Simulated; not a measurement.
Li8F8 at 3 levels of theory: results, times and hardware

Li8F8 has 16 atoms, and is taken here with a charge of −1 and with spin multiplicity 2. A run at the PBE0-D4/def2-TZVPD level (456 basis functions) took 2.1 min, on 4 threads of an Intel Xeon Platinum 8259CL (Cascade Lake). Every run below took under five minutes.

Neighbour distances: Li–F 1.71 to 1.90 Å, Li–Li 2.38 to 2.52 Å. Single points, computed with an electronic-structure code. Settings: def2-TZVPD (456 functions); unrestricted; no search from other starts. Each one ran with 4 threads of an Intel Xeon Platinum 8259CL (Cascade Lake).

Method      Energy (hartree)  Wall time  Notes
PBE-D4      −859.40834        29 s       started from an earlier run
PBE0-D4     −859.42786        2.1 min
r²SCANh-D4  −859.94068        84 s       started from an earlier run

No ratio to PBE-D4 is drawn for PBE0-D4 or r²SCANh-D4, because of different settings or a start from an earlier run. The highest filled level lies above zero in at least one run, where the extra charge is then held only by the finite basis.

The PBE0-D4 run was launched with:
    dft run in.yaml --threads 4 --pin off --events-out ev --progress --plain --max-ram 8704MiB

Times are wall-clock times, each measured once on a shared host, where other jobs can slow it. The program was a development build of December 2026, and later builds may differ in speed. Results belong to these settings; their convergence is not shown here.
